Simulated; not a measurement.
# The cost of calculations on ZnB63P63

The system is a supercell of composition ZnB63P63 with a charge of +1 per cell. A run at the HSE06 level (127 atoms, 1×1×1 shifted k mesh) finished in 95 s, on one NVIDIA H100 GPU and 4 threads of an AMD EPYC 7R13 (Zen 3), building on an earlier run. Every run below took under five minutes.

Cell: 127 atoms, edges of 12.864 Å, angles of 60°, 11.85 Å³ per atom. Single points with forces, computed with an electronic-structure code. Settings: spin-polarised; total moment held. Each run used one NVIDIA H100 GPU and 4 threads of an AMD EPYC 7R13 (Zen 3).
- PBE (plane waves to 420 eV with PAW (an earlier set); 2×2×2 shifted mesh; started from an earlier run; also populations, field gradients and analysis of states): 33 s; no gap, largest force 0.266 eV/Å, net moment 1.00 μB
- r²SCAN (plane waves to 500 eV with PAW (an earlier set); 2×2×2 shifted mesh): 9.1 s; no gap, largest force 0.254 eV/Å, net moment 1.00 μB
- HSE06 (plane waves to 420 eV with PAW (an earlier set); 1×1×1 shifted mesh; started from an earlier run; also populations, field gradients and analysis of states): 95 s; largest force 0.347 eV/Å

No ratio to PBE is drawn for r²SCAN or HSE06, since the runs differ in settings. At one k point in this cell, the results of HSE06 may be off.

Each time is the wall time of a single run on a shared host, where other jobs can slow it. Other jobs may have used the GPU too. The times of the program are those of a development build of December 2026. With spin, its times can include a search for a lower state. The results hold for the settings shown, and need not be converged.
